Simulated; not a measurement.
# What r²SCAN and CCSD(T) cost for C4H4BrF

C4H4BrF (SMILES C=CC(F)=CBr) has 10 atoms, and is taken here as neutral and with spin multiplicity 1. A run at the CCSD(T)/def2-SVP level (122 basis functions) needed 24 s, on 2 threads of an Intel Xeon at 2.7 GHz. Every run below took under a minute.

Neighbour distances: C–Br 1.88 Å, C–F 1.34 Å, C–C 1.34 to 1.45 Å, C–H 1.09 Å. Single points, computed with an electronic-structure code. Hardware for each run: 2 threads of an Intel Xeon at 2.7 GHz.

| Method | Basis | Energy (hartree) | Correlation energy (hartree) | HOMO–LUMO gap (eV) | Dipole (D) | Wall time | Notes |
| --- | --- | --- | --- | --- | --- | --- | --- |
| PBE0 | def2-SVPD (176 functions) | −2827.71898 | – | 5.44 | 2.25 | 7.5 s | also forces |
| MP2 | def2-TZVPP (259 functions) | −2826.86381 | −1.15781 | – | – | 11 s | 14 frozen orbitals |
| CCSD(T) | def2-SVP (122 functions) | −2826.09812 | −1.00581 | – | – | 24 s | 14 frozen orbitals |

No ratio to PBE0/def2-SVPD is drawn for MP2/def2-TZVPP or CCSD(T)/def2-SVP, since the runs differ in settings.

Another geometry was used too. Neighbour distances: C–Br 1.88 Å, C–F 1.35 Å, C–C 1.33 to 1.45 Å, C–H 1.08 Å. Single point, computed with an electronic-structure code. Settings: def2-SVP (122 functions); no search from other starts. r²SCAN-D4 took 1.9 s on 2 threads of an Intel Xeon at 2.7 GHz. Result: energy −2828.13615 hartree.

The CCSD(T)/def2-SVP run was launched with `dft run input.yaml --threads 2 --pin off --max-ram 4350MiB --events-out events.jsonl --progress --plain --runs-dir runs`.

Times are wall-clock times, each measured once on a host shared with other jobs, which makes it rough. The program was a development build of December 2026, and later builds may differ in speed. Unless noted, its times include a search for a lower state from other starts. The results hold for the settings shown, and need not be converged.
